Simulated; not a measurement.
# How long does CCSD(T) take for C2H9NSSi?

C2H9NSSi (SMILES C[Si](C)(N)S) has 14 atoms, and is taken here as neutral and with spin multiplicity 1. A run at the CCSD(T)/def2-TZVPP level (303 basis functions) finished in 15 min, on 4 threads of an Arm Neoverse V1.

Neighbour distances include: Si–S 2.17 Å, Si–N 1.72 Å, Si–C 1.86 Å, S–H 1.34 Å. Single points, run with an electronic-structure code. Each run used 4 threads of an Arm Neoverse V1.

| Method | Basis | Energy (hartree) | Correlation energy (hartree) | HOMO–LUMO gap (eV) | Dipole (D) | Wall time | Notes |
| --- | --- | --- | --- | --- | --- | --- | --- |
| PBE-D4 | def2-TZVPP (303 functions) | −823.74226 | – | 5.31 | 1.28 | 3.6 s | also forces |
| r²SCAN-D4 | def2-TZVPP (303 functions) | −824.11047 | – | 6.09 | 1.30 | 7.0 s | also forces |
| PBE0-D4 | def2-TZVPP (303 functions) | −823.82591 | – | 7.38 | – | 4.9 s |  |
| ωB97M-V | def2-TZVPP (303 functions) | −824.12388 | – | 11.10 | 1.23 | 17 s | also forces |
| ωB97X-V | def2-TZVPP (303 functions) | −824.09632 | – | 11.66 | – | 12 s |  |
| B2PLYP | def2-TZVPP (303 functions) | −823.86895 | – | – | – | 8.5 s | 13 frozen orbitals |
| MP2 | def2-QZVPP (581 functions) | −823.03103 | −0.93920 | – | – | 38 s | 13 frozen orbitals |
| CCSD(T) | def2-TZVPP (303 functions) | −823.03817 | −0.97349 | – | – | 15 min | 13 frozen orbitals |

On like hardware and at like settings, r²SCAN-D4/def2-TZVPP took about 1.9 times as long as PBE-D4/def2-TZVPP, and ωB97M-V/def2-TZVPP about 4.7 times. No ratio to PBE-D4/def2-TZVPP is drawn for the other higher levels, since the runs differ in settings.

The CCSD(T)/def2-TZVPP run was launched with `dft run in.yaml --threads 4 --pin off --events-out ev --progress --plain --max-ram 10444MiB`.

Each time is the wall time of a single run on a host shared with other jobs, which makes it rough. The program was a development build of December 2026, and later builds may differ in speed. Unless noted, its times include a search for a lower state from other starts. Results belong to these settings; their convergence is not shown here.
